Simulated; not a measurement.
# The cost of calculations on CH6N

CH6N has 8 atoms, and is taken here as neutral and with spin multiplicity 2. A run at the CCSD(T)/def2-TZVPP level (146 basis functions) took 38 s, on 2 threads of an Arm Neoverse V1.

Neighbour distances: C–N 1.43 Å, N–H 1.02 Å, C–H 1.09 to 1.10 Å, H–H 0.75 Å. No bond of normal length joins H2 and CH4N, which come within 2.59 Å. Single points, computed with an electronic-structure code. Settings: unrestricted. Each one ran with 2 threads of an Arm Neoverse V1.

| Method | Basis | Energy (hartree) | Correlation energy (hartree) | Wall time | Notes |
| --- | --- | --- | --- | --- | --- |
| BLYP-D4 | def2-TZVPP (146 functions) | −96.36508 | – | 1.5 s |  |
| PBE-D4 | def2-TZVPP (146 functions) | −96.27302 | – | 1.4 s |  |
| B97M-V | def2-TZVPP (146 functions) | −96.39290 | – | 5.5 s |  |
| r²SCAN-D4 | def2-TZVPP (146 functions) | −96.34668 | – | 3.2 s |  |
| HF | STO-3G (16 functions) | −94.53734 | – | 0.10 s |  |
| B3LYP-D4 | def2-TZVPP (146 functions) | −96.42075 | – | 1.9 s |  |
| PBE0-D4 | def2-TZVPP (146 functions) | −96.28652 | – | 1.9 s |  |
| ωB97M-V | def2-TZVPP (146 functions) | −96.33926 | – | 6.5 s |  |
| B2PLYP | def2-TZVPP (146 functions) | −96.31531 | – | 3.1 s | 2 frozen orbitals |
| MP2 | def2-QZVPP (294 functions) | −96.18583 | −0.41336 | 10 s | 2 frozen orbitals |
| RPA@PBE | def2-TZVPP (146 functions) | −96.43930 | −0.69690 | 2.6 s | 2 frozen orbitals |
| CCSD(T) | def2-TZVPP (146 functions) | −96.20490 | −0.43767 | 38 s | 2 frozen orbitals |

No ratio to PBE-D4/def2-TZVPP is drawn for the higher levels, because of different settings or searches for a lower state.

The CCSD(T)/def2-TZVPP run was launched with `dft run in.yaml --threads 2 --pin off --events-out ev --progress --plain --max-ram 4352MiB`.

Each time is the wall time of a single run on a shared host, where other jobs can slow it. The program was a development build of December 2026, and later builds may differ in speed. Unless noted, its times include a search for a lower state from other starts. Results belong to these settings; their convergence is not shown here.
